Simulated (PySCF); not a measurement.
# Timings for C3H10BP: OPBE, B3LYP and more

C3H10BP (SMILES [CH2][C+](C)[BH2-][PH3+]) has 15 atoms, and is taken here with a charge of +1 and with spin multiplicity 2. A run at the B3LYP-D3(BJ)/ma-def2-TZVP level (241 basis functions) needed 40 s in PySCF, on 1 thread of an Intel Xeon at 2.5 GHz. Every run below took under five minutes.

Neighbour distances include: B–P 1.94 Å, C–C 1.41 to 1.48 Å, B–C 1.56 Å, P–H 1.41 Å. Single points, computed with PySCF 2.14.0 (with in-house routines). Settings: unrestricted; density fitting. Each one ran with 1 thread of an Intel Xeon at 2.5 GHz.

| Method | Basis | Energy (hartree) | Wall time | Notes |
| --- | --- | --- | --- | --- |
| OPBE | pcseg-1 (124 functions) | −486.06233 | 33 s |  |
| r²SCAN-D3(BJ) | def2-SVP (124 functions) | −485.87307 | 79 s |  |
| B3LYP-D3(BJ) | ma-def2-TZVP (241 functions) | −486.40519 | 40 s | continuum solvent, dimethylsulfoxide |

No ratio to OPBE/pcseg-1 is drawn for r²SCAN-D3(BJ)/def2-SVP or B3LYP-D3(BJ)/ma-def2-TZVP, since the runs differ in settings.

Each time is the wall time of a single run on a shared host, where other jobs can slow it. Results belong to these settings; their convergence is not shown here.
